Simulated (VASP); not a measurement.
# How long does r²SCAN take for Ta2Ga?

The system is a crystal of composition Ta2Ga. A relaxation of cell and atoms at the r²SCAN level (6 atoms, 4×4×4 k mesh) needed 9.4 min in VASP, with 1 MPI rank on an Intel Xeon Platinum 8488C (Sapphire Rapids).

Starting cell: 6 atoms, space group Fd-3m, edges of 5.257 Å, angles of 60°, 17.13 Å³ per atom. Relaxations of cell and atoms, computed with VASP 6.6.1. Settings: plane waves to 600 eV with PAW (Ga_d, Ta_pv); a 4×4×4 k mesh; no spin polarisation.
- PBE: 3.8 min with 1 MPI rank on an Intel Xeon 6975P-C (Granite Rapids); relaxed volume 19.43 Å³/atom, no gap
- r²SCAN: 9.4 min with 1 MPI rank on an Intel Xeon Platinum 8488C (Sapphire Rapids); relaxed volume 19.03 Å³/atom, no gap

No cost ratio is given, since the runs differ in hardware. The cell relaxes to 19.03 Å³ per atom with r²SCAN, against 19.43 with PBE. The time of r²SCAN includes a first step with PBE, which took 33 s.

Each step of the r²SCAN run was launched with `mpirun -np 1 vasp_std > vasp.out`.

Times are wall-clock times, each measured once on a host shared with other jobs, which makes it rough. The results hold for the settings shown, and need not be converged.
